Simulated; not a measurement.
# Timings for CBFN: PBE, CCSD(T) and more

CBFN has 4 atoms, and is taken here as neutral and with spin multiplicity 2. A run at the CCSD(T)/def2-SVP level (56 basis functions) took 3.9 s, on 1 thread of an Arm Neoverse V2. Every run below took under ten seconds.

Neighbour distances: B–F 1.30 Å, C–N 1.17 Å, B–C 1.53 Å. Single points, run with an electronic-structure code. Settings: def2-SVP (56 functions); unrestricted. Each run used 1 thread of an Arm Neoverse V2.

| Method | Energy (hartree) | Correlation energy (hartree) | Wall time | Notes |
| --- | --- | --- | --- | --- |
| BLYP | −217.31061 | – | 2.3 s |  |
| PBE | −217.10183 | – | 2.2 s |  |
| r²SCAN | −217.23060 | – | 2.9 s |  |
| HF | −216.25287 | – | 1.1 s |  |
| B3LYP | −217.34484 | – | 1.7 s |  |
| CAM-B3LYP | −217.25631 | – | 1.9 s |  |
| PBE0-D4 | −217.10270 | – | 1.7 s |  |
| B2PLYP | −217.15695 | – | 2.3 s | 4 frozen orbitals |
| MP2 | −216.76063 | −0.50776 | 1.5 s | 4 frozen orbitals |
| RPA@PBE | −216.99794 | −0.78187 | 3.9 s | 4 frozen orbitals |
| CCSD(T) | −216.79670 | −0.54384 | 3.9 s | 4 frozen orbitals |

No ratio to PBE is drawn for the higher levels, because of different settings or searches for a lower state. MP2 gives 93 % of the correlation energy of CCSD(T).

The CCSD(T) run was launched with `dft run in.yaml --threads 1 --pin off --max-ram 3480MiB --events-out events.jsonl --progress --plain --runs-dir runs`.

Each time is the wall time of a single run on a shared host, where other jobs can slow it. The times of the program are those of a development build of December 2026. Unless noted, its times include a search for a lower state from other starts. The results hold for the settings shown, and need not be converged.
